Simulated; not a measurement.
# What PBE and PBE0 cost for C3H12OSiZr

C3H12OSiZr has 18 atoms, and is taken here with a charge of −1 and with spin multiplicity 2. A run at the PBE0-D4/def2-TZVPD level (342 basis functions) took 96 s, on 4 threads of an Arm Neoverse V2. Every run below took under five minutes.

Neighbour distances include: Zr–O 1.94 Å, Zr–C 2.22 Å, Si–O 1.66 Å, Si–H 1.49 Å. Single points, run with an electronic-structure code. Settings: def2-TZVPD (342 functions); unrestricted; no search from other starts; core potential. Each one ran with 4 threads of an Arm Neoverse V2.

| Method | Energy (hartree) | Wall time | Notes |
| --- | --- | --- | --- |
| BLYP-D4 | −533.38972 | 28 s | started from an earlier run |
| PBE-D4 | −533.09576 | 41 s | started from an earlier run |
| PBE0-D4 | −533.11424 | 96 s |  |

No ratio to PBE-D4 is drawn for PBE0-D4, since the runs differ in settings. The highest filled level lies above zero in at least one run, where the extra charge is then held only by the finite basis.

The PBE0-D4 run was launched with `dft run in.yaml --threads 4 --pin off --events-out ev --progress --plain --max-ram 4787MiB`.

Times are wall-clock times, each measured once on a shared host, where other jobs can slow it. The program was a development build of December 2026, and later builds may differ in speed. Results belong to these settings; their convergence is not shown here.
